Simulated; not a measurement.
# Timings for GdOs: PBE and r²SCAN

The system is a crystal of composition GdOs. A run at the r²SCAN level (2 atoms, 10×10×10 k mesh) finished in 15 s, on 2 threads of an Arm Neoverse V2. Every run below took under a minute.

Cell: 2 atoms, space group Pm-3m, edges of 3.437 Å, angles of 90°, 20.30 Å³ per atom. Single points with forces, stress and populations, run with an electronic-structure code. Settings: a 10×10×10 k mesh; spin-polarised. Each one ran with 2 threads of an Arm Neoverse V2.

| Method | Basis | Gap (eV) | Pressure (GPa) | Net moment (μB) | Wall time |
| --- | --- | --- | --- | --- | --- |
| PBE | PAW, 420 eV | none | 0.0 | 6.81 | 5.8 s |
| r²SCAN | PAW, 500 eV | none | −1.3 | 7.01 | 15 s |

No cost ratio is given, since the runs differ in settings.

The r²SCAN run was launched with `dft run input.yaml --threads 2 --pin off --max-ram 2662MiB --backend cpu --events-out ev --progress --plain --runs-dir out`.

Times are wall-clock times, each measured once on a host shared with other jobs, which makes it rough. The times of the program are those of a development build of December 2026. With spin, its times can include a search for a lower state. Results belong to these settings; their convergence is not shown here.
